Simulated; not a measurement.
# What PBE and CCSD(T) cost for Si2H3O

Si2H3O (SMILES O1[SiH][SiH2]1) has 6 atoms, and is taken here as neutral and with spin multiplicity 2. A run at the CCSD(T)/def2-TZVPP level (157 basis functions) finished in 24 s, on 2 threads of an Intel Xeon 6975P-C (Granite Rapids). Every run below took under a minute.

Neighbour distances: Si–Si 2.22 Å, Si–O 1.69 to 1.70 Å, Si–H 1.48 to 1.51 Å. Single points, computed with an electronic-structure code. Settings: def2-TZVPP (157 functions); unrestricted. Each one ran with 2 threads of an Intel Xeon 6975P-C (Granite Rapids).

| Method | Energy (hartree) | Correlation energy (hartree) | Wall time | Notes |
| --- | --- | --- | --- | --- |
| PBE-D4 | −655.66535 | – | 1.4 s |  |
| r²SCAN-D4 | −655.95262 | – | 2.8 s |  |
| B3LYP-D4 | −656.08838 | – | 1.9 s |  |
| PBE0-D4 | −655.71624 | – | 2.1 s |  |
| ωB97M-V | −655.96858 | – | 6.0 s |  |
| CCSD(T) | −655.01102 | −0.50194 | 24 s | 11 frozen orbitals |

No ratio to PBE-D4 is drawn for the higher levels, because of different settings or searches for a lower state.

The CCSD(T) run was launched with `dft run in.yaml --threads 2 --pin off --events-out ev --progress --plain --max-ram 4352MiB`.

Each time is the wall time of a single run on a shared host, where other jobs can slow it. The times of the program are those of a development build of December 2026. Unless noted, its times include a search for a lower state from other starts. The results hold for the settings shown, and need not be converged.
